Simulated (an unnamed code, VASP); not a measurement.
# How long does r²SCAN take for Y2CdO4?

The system is a crystal of composition Y2CdO4. A relaxation of cell and atoms at the r²SCAN+rVV10 level (7 atoms, 8×8×8 k mesh) needed 69 s in the unnamed code, on 4 threads of an Arm Neoverse V1.

Starting cell: 7 atoms, space group R-3m, edges of 10.652 Å, angles of 18.7°, 15.50 Å³ per atom. Relaxation of cell and atoms, computed with the unnamed code. Settings: plane waves to 500 eV with PAW; an 8×8×8 k mesh; no spin polarisation. r²SCAN+rVV10 took 69 s on 4 threads of an Arm Neoverse V1. Result: relaxed volume 14.67 Å³/atom, gap 2.99 eV.

Starting cell: 7 atoms, space group R-3m, edges of 5.398 Å, angles of 64.2°, 17.34 Å³ per atom. Relaxation of cell and atoms, computed with VASP 6.6.1. Settings: plane waves to 600 eV with PAW (Cd, O, Y_sv); a 3×3×3 k mesh; no spin polarisation; PBE. Result: relaxed volume 16.67 Å³/atom, gap 0.24 eV.

The r²SCAN+rVV10 run was launched with `dft run input.yaml --threads 4 --pin off --max-ram 4608MiB --backend cpu --events-out ev --progress --plain --runs-dir out`.

Times are wall-clock times, each measured once on a shared host, where other jobs can slow it. The times of the unnamed code are those of a development build of December 2026. Gaps are read on the k mesh, which can miss the band edges. The results hold for the settings shown, and need not be converged.
